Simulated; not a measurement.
# What r²SCAN and RPA@HF cost for C4H7F

C4H7F has 12 atoms, and is taken here with a charge of +1 and with spin multiplicity 2. A run at the RPA@HF/cc-pVTZ-DK level (248 basis functions) needed 3.9 s, on 4 threads of an AMD EPYC 9R45 (Zen 5). Every run below took under ten seconds.

Neighbour distances: C–F 1.32 Å, C–C 1.45 to 1.58 Å, C–H 1.08 to 1.10 Å. Single points, computed with an electronic-structure code. Settings: unrestricted. Hardware for each run: 2 threads of an Intel Xeon at 2.7 GHz.
- r²SCAN-D4 (def2-SVP, 105 functions; no search from other starts): 2.2 s; energy −255.77629 hartree
- HF (STO-3G, 32 functions): 0.23 s; energy −251.42656 hartree

No cost ratio is given, since the runs differ in settings.

Another geometry was used too. Neighbour distances: C–F 1.32 Å, C–C 1.43 to 1.45 Å, C–H 1.04 to 1.05 Å. The geometry need not be a minimum. Single point, computed with an electronic-structure code. Settings: cc-pVTZ-DK (248 functions); unrestricted; density fitting. RPA@HF (5 frozen orbitals) took 3.9 s on 4 threads of an AMD EPYC 9R45 (Zen 5). Result: energy −255.89887 hartree, correlation energy −1.08131 hartree.

Another geometry was used too. Neighbour distances: C–F 1.38 Å, C–C 1.48 to 1.51 Å, C–H 1.08 to 1.09 Å. Single point with forces, computed with an electronic-structure code. Settings: def2-TZVPP (253 functions); unrestricted. CAM-B3LYP-D3(BJ) took 6.0 s on 4 threads of an AMD EPYC 9R45 (Zen 5). Result: energy −256.06852 hartree.

The RPA@HF/cc-pVTZ-DK run was launched with `dft run in.yaml --threads 4 --pin off --events-out ev --progress --plain --max-ram 10444MiB`.

Each time is the wall time of a single run on a host shared with other jobs, which makes it rough. The program was a development build of December 2026, and later builds may differ in speed. Unless noted, its times include a search for a lower state from other starts. The results hold for the settings shown, and need not be converged.
